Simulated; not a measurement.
# What r²SCAN and CCSD(T) cost for C4H7N3

C4H7N3 (SMILES Cc1[nH]ncc1N) has 14 atoms, and is taken here as neutral and with spin multiplicity 1. A run at the CCSD(T)/def2-SVP level (133 basis functions) finished in 40 s, on 2 threads of an Arm Neoverse V2. Every run below took under a minute.

Neighbour distances include: N–N 1.34 Å, C–N 1.34 to 1.40 Å, C–C 1.40 to 1.49 Å, N–H 1.02 Å. Single points, computed with an electronic-structure code. Hardware for each run: 2 threads of an Arm Neoverse V2.
- MP2 (def2-TZVPP, 315 functions; 7 frozen orbitals): 14 s; energy −320.25040 hartree, correlation energy −1.27536 hartree
- CCSD(T) (def2-SVP, 133 functions; 7 frozen orbitals): 40 s; energy −319.73984 hartree, correlation energy −1.12337 hartree

No cost ratio is given, since the runs differ in settings.

Another geometry was used too. Neighbour distances include: N–N 1.33 Å, C–N 1.32 to 1.39 Å, C–C 1.39 to 1.49 Å, N–H 1.01 Å. Single point, run with an electronic-structure code. Settings: def2-SVP (133 functions); no search from other starts. r²SCAN-D4 took 3.0 s on 2 threads of an Arm Neoverse V2. Result: energy −320.45675 hartree, HOMO–LUMO gap 4.78 eV.

The CCSD(T)/def2-SVP run was launched with `dft run input.yaml --threads 2 --pin off --max-ram 5220MiB --events-out events.jsonl --progress --plain --runs-dir runs`.

Times are wall-clock times, each measured once on a host shared with other jobs, which makes it rough. The program was a development build of December 2026, and later builds may differ in speed. Unless noted, its times include a search for a lower state from other starts. Results belong to these settings; their convergence is not shown here.
